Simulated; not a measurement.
C2H5FSSi at 8 levels of theory: results, times and hardware

C2H5FSSi (SMILES CC1(F)[SiH2]S1) has 10 atoms, and is taken here as neutral and with spin multiplicity 1. A run at the CCSD(T)/def2-TZVPP level (247 basis functions) finished in 2.3 min, on 4 threads of an Arm Neoverse V1. Every run below took under five minutes.

Neighbour distances include: Si–S 2.09 Å, C–S 1.86 Å, Si–C 1.86 Å, C–F 1.38 Å. Single points, computed with an electronic-structure code. Each one ran with 4 threads of an Arm Neoverse V1.

Method     Basis                       Energy (hartree)  Correlation energy (hartree)  HOMO–LUMO gap (eV)  Dipole (D)  Wall time  Notes
PBE-D4     def2-TZVPP (247 functions)  −866.32573        –                             4.70                2.01        2.6 s      also forces
r²SCAN-D4  def2-TZVPP (247 functions)  −866.69831        –                             5.22                2.14        5.5 s      also forces
PBE0-D4    def2-TZVPP (247 functions)  −866.39326        –                             6.73                –           3.3 s
ωB97M-V    def2-TZVPP (247 functions)  −866.72895        –                             10.64               2.25        12 s       also forces
ωB97X-V    def2-TZVPP (247 functions)  −866.67432        –                             11.06               –           8.0 s
B2PLYP     def2-TZVPP (247 functions)  −866.45976        –                             –                   –           5.5 s      13 frozen orbitals
MP2        def2-QZVPP (461 functions)  −865.60753        −0.95198                      –                   –           20 s       13 frozen orbitals
CCSD(T)    def2-TZVPP (247 functions)  −865.59041        −0.96281                      –                   –           2.3 min    13 frozen orbitals

With matching settings and hardware, r²SCAN-D4/def2-TZVPP took about 2.2 times as long as PBE-D4/def2-TZVPP, and ωB97M-V/def2-TZVPP about 4.5 times. No ratio to PBE-D4/def2-TZVPP is drawn for the other higher levels, since the runs differ in settings.

The CCSD(T)/def2-TZVPP run was launched with:
    dft run in.yaml --threads 4 --pin off --events-out ev --progress --plain --max-ram 10444MiB

Each time is the wall time of a single run on a shared host, where other jobs can slow it. The program was a development build of December 2026, and later builds may differ in speed. Unless noted, its times include a search for a lower state from other starts. The results hold for the settings shown, and need not be converged.
